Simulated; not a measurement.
# The cost of calculations on CHOS2

CHOS2 (SMILES O=C([S-])S) has 5 atoms, and is taken here with a charge of −1 and with spin multiplicity 1. A run at the CCSD(T)/def2-SVPD level (105 basis functions) finished in 14 s, on 2 threads of an Intel Xeon at 2.5 GHz (Skylake/Cascade Lake). Every run below took under a minute.

Neighbour distances: C–S 1.72 to 1.98 Å, C–O 1.22 Å, S–H 1.36 Å. Single points, run with an electronic-structure code. Each one ran with 2 threads of an Intel Xeon at 2.5 GHz (Skylake/Cascade Lake).

| Method | Basis | Energy (hartree) | Correlation energy (hartree) | HOMO–LUMO gap (eV) | Wall time | Notes |
| --- | --- | --- | --- | --- | --- | --- |
| PBE0 | def2-TZVPD (178 functions) | −910.06206 | – | 4.82 | 8.1 s | also forces |
| MP2 | def2-TZVPPD (196 functions) | −909.24501 | −0.75635 | – | 7.5 s | 12 frozen orbitals |
| CCSD(T) | def2-SVPD (105 functions) | −908.76866 | −0.67261 | – | 14 s | 12 frozen orbitals |

No ratio to PBE0/def2-TZVPD is drawn for MP2/def2-TZVPPD or CCSD(T)/def2-SVPD, since the runs differ in settings.

Another geometry was used too. Neighbour distances: C–S 1.65 to 1.92 Å, C–O 1.20 Å, S–H 1.33 Å. Single point, computed with an electronic-structure code. Settings: def2-SVPD (105 functions); no search from other starts. r²SCAN-D4 took 2.6 s on 2 threads of an Intel Xeon at 2.5 GHz (Skylake/Cascade Lake). Result: energy −909.97017 hartree, HOMO–LUMO gap 4.27 eV.

The CCSD(T)/def2-SVPD run was launched with `dft run input.yaml --threads 2 --pin off --max-ram 4350MiB --events-out events.jsonl --progress --plain --runs-dir runs`.

Each time is the wall time of a single run on a host shared with other jobs, which makes it rough. The times of the program are those of a development build of December 2026. Unless noted, its times include a search for a lower state from other starts. Results belong to these settings; their convergence is not shown here.
